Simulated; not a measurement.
# The cost of calculations on C4H8F2Si

C4H8F2Si (SMILES FC1CCC[SiH]1F) has 15 atoms, and is taken here as neutral and with spin multiplicity 1. A run at the CCSD(T)/def2-SVP level (142 basis functions) finished in 33 s, on 4 threads of an Arm Neoverse V1. Every run below took under a minute.

Neighbour distances include: Si–F 1.63 Å, Si–C 1.88 to 1.91 Å, C–F 1.40 Å, C–C 1.52 to 1.54 Å. Single points, computed with an electronic-structure code. Each one ran with 4 threads of an Arm Neoverse V1.

| Method | Basis | Energy (hartree) | Correlation energy (hartree) | Wall time | Notes |
| --- | --- | --- | --- | --- | --- |
| MP2 | def2-TZVPP (340 functions) | −645.45917 | −1.29460 | 9.9 s | 11 frozen orbitals |
| CCSD(T) | def2-SVP (142 functions) | −644.74097 | −1.10746 | 33 s | 11 frozen orbitals |

No cost ratio is given, since the runs differ in settings.

Another geometry was used too. Neighbour distances include: Si–F 1.62 Å, Si–C 1.90 to 1.92 Å, C–F 1.39 Å, C–C 1.53 to 1.54 Å. Single point, run with an electronic-structure code. Settings: def2-SVP (142 functions); no search from other starts. r²SCAN-D4 took 2.1 s on 4 threads of an Arm Neoverse V1. Result: energy −645.90897 hartree.

The CCSD(T)/def2-SVP run was launched with `dft run input.yaml --threads 4 --pin off --max-ram 7830MiB --events-out events.jsonl --progress --plain --runs-dir runs`.

Each time is the wall time of a single run on a shared host, where other jobs can slow it. The program was a development build of December 2026, and later builds may differ in speed. Unless noted, its times include a search for a lower state from other starts. The results hold for the settings shown, and need not be converged.
